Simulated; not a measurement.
# SiNH5O2: results and run times by method

SiNH5O2 (SMILES [NH3+][SiH-](=O)O) has 9 atoms, and is taken here as neutral and with spin multiplicity 1. A run at the CCSD(T)/def2-TZVP level (160 basis functions) needed 34 s, on 2 threads of an Arm Neoverse V2. Every run below took under a minute.

Neighbour distances include: Si–O 1.54 to 1.67 Å, Si–N 2.02 Å, Si–H 1.49 Å, O–H 0.97 Å. Single points, computed with an electronic-structure code. Hardware for each run: 2 threads of an Arm Neoverse V2.

| Method | Basis | Energy (hartree) | Correlation energy (hartree) | HOMO–LUMO gap (eV) | Dipole (D) | Wall time | Notes |
| --- | --- | --- | --- | --- | --- | --- | --- |
| PBE0 | def2-TZVPD (205 functions) | −497.55349 | – | 6.32 | 6.30 | 5.1 s | also forces |
| CCSD(T) | def2-TZVP (160 functions) | −497.08159 | −0.86674 | – | – | 34 s | 8 frozen orbitals |

No ratio is drawn from the two times, since the runs differ in settings.

Another geometry was used too. Neighbour distances include: Si–O 1.51 to 1.63 Å, Si–N 2.11 Å, Si–H 1.46 Å, O–H 0.95 Å. Single point, run with an electronic-structure code. Settings: def2-SVP (85 functions); no search from other starts. r²SCAN-D4 took 1.2 s on 2 threads of an Arm Neoverse V2. Result: energy −497.38520 hartree.

The CCSD(T)/def2-TZVP run was launched with `dft run input.yaml --threads 2 --pin off --max-ram 4350MiB --events-out events.jsonl --progress --plain --runs-dir runs`.

Times are wall-clock times, each measured once on a shared host, where other jobs can slow it. The program was a development build of December 2026, and later builds may differ in speed. Unless noted, its times include a search for a lower state from other starts. Results belong to these settings; their convergence is not shown here.
